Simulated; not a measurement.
# How long does PBE0 take for Si2H3O2F?

Si2H3O2F has 8 atoms, and is taken here as neutral and with spin multiplicity 3, which need not be its ground state. A run at the PBE0/def2-TZVPD level (233 basis functions) needed 27 s, on 1 thread of an Intel Xeon 6975P-C (Granite Rapids). Every run below took under a minute.

Neighbour distances: Si–Si 2.40 Å, Si–F 1.61 Å, Si–O 1.68 to 1.70 Å, Si–H 1.47 to 1.48 Å. Single point, computed with an electronic-structure code. Settings: def2-TZVPD (233 functions); unrestricted. PBE0 took 27 s on 1 thread of an Intel Xeon 6975P-C (Granite Rapids). Result: energy −830.69330 hartree.

Another geometry was used too. Neighbour distances: Si–Si 2.39 Å, Si–F 1.59 Å, Si–O 1.65 to 1.68 Å, Si–H 1.43 to 1.44 Å. Single point, computed with an electronic-structure code. Settings: def2-SVP (93 functions); unrestricted; no search from other starts. r²SCAN-D4 took 5.4 s on 1 thread of an Intel Xeon 6975P-C (Granite Rapids). Result: energy −830.47398 hartree.

The PBE0/def2-TZVPD run was launched with `dft run input.yaml --threads 1 --pin off --max-ram 2610MiB --events-out events.jsonl --progress --plain --runs-dir runs`.

Each time is the wall time of a single run on a host shared with other jobs, which makes it rough. The program was a development build of December 2026, and later builds may differ in speed. Unless noted, its times include a search for a lower state from other starts. The results hold for the settings shown, and need not be converged.
